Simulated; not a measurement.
# The cost of calculations on Rb3N

The system is a crystal of composition Rb3N. A run at the r²SCAN level (8 atoms, 8×8×4 k mesh) needed 4.4 min, on 1 thread of an Intel Xeon 6975P-C (Granite Rapids). Every run below took under five minutes.

Cell: 8 atoms, space group Cmcm, edges of 8.103, 8.103 and 13.086 Å, angles of 90°, 90° and 152°, 50.50 Å³ per atom. Single points with forces, stress and populations, run with an electronic-structure code. Settings: an 8×8×4 k mesh; spin-polarised. Hardware for each run: 1 thread of an Intel Xeon 6975P-C (Granite Rapids).

| Method | Basis | Gap (eV) | Pressure (GPa) | Largest force (eV/Å) | Net moment (μB) | Wall time | Notes |
| --- | --- | --- | --- | --- | --- | --- | --- |
| PBE | PAW, 420 eV | none | 0.0 | 0.000 | 0.94 | 4.8 min | also bands on a path, DOS, Bader charges and fields on a grid |
| r²SCAN | PAW, 500 eV | none | 0.0 | 0.042 | 2.36 | 4.4 min |  |

No ratio is drawn from the two times, since the runs differ in settings.

The r²SCAN run was launched with `dft run input.yaml --threads 1 --pin off --max-ram 2560MiB --backend cpu --events-out ev --progress --plain --runs-dir out`.

Each time is the wall time of a single run on a host shared with other jobs, which makes it rough. The times of the program are those of a development build of December 2026. With spin, its times can include a search for a lower state. Some runs may not have reached the lowest state. Results belong to these settings; their convergence is not shown here.
